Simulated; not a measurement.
# PdF4 at 2 levels of theory: results, times and hardware

The system is a crystal of composition PdF4. A relaxation of cell and atoms at the r²SCAN level (10 atoms, 6×6×6 k mesh) took 3.2 min, on 4 threads of an Arm Neoverse V2. Every run below took under ten minutes.

Starting cell: 10 atoms, space group Fdd2, edges of 5.627, 5.572 and 6.655 Å, angles of 53.9°, 53.2° and 72.9°, 13.44 Å³ per atom. Relaxations of cell and atoms, computed with an electronic-structure code. Settings: a 6×6×6 k mesh; no spin polarisation.
- PBE (plane waves to 420 eV with PAW): 5.9 min on 1 thread of an Intel Xeon at 2.5 GHz (Skylake/Cascade Lake); relaxed volume 13.57 Å³/atom, gap 0.80 eV
- r²SCAN (plane waves to 500 eV with PAW): 3.2 min on 4 threads of an Arm Neoverse V2; relaxed volume 12.49 Å³/atom, gap 1.30 eV

No ratio is drawn from the two times, since the runs differ in hardware and settings.

The r²SCAN run was launched with `dft run input.yaml --threads 4 --pin off --max-ram 8192MiB --backend cpu --events-out ev --progress --plain --runs-dir out`.

Each time is the wall time of a single run on a host shared with other jobs, which makes it rough. The program was a development build of December 2026, and later builds may differ in speed. Gaps are read on the k mesh, which can miss the band edges. Results belong to these settings; their convergence is not shown here.
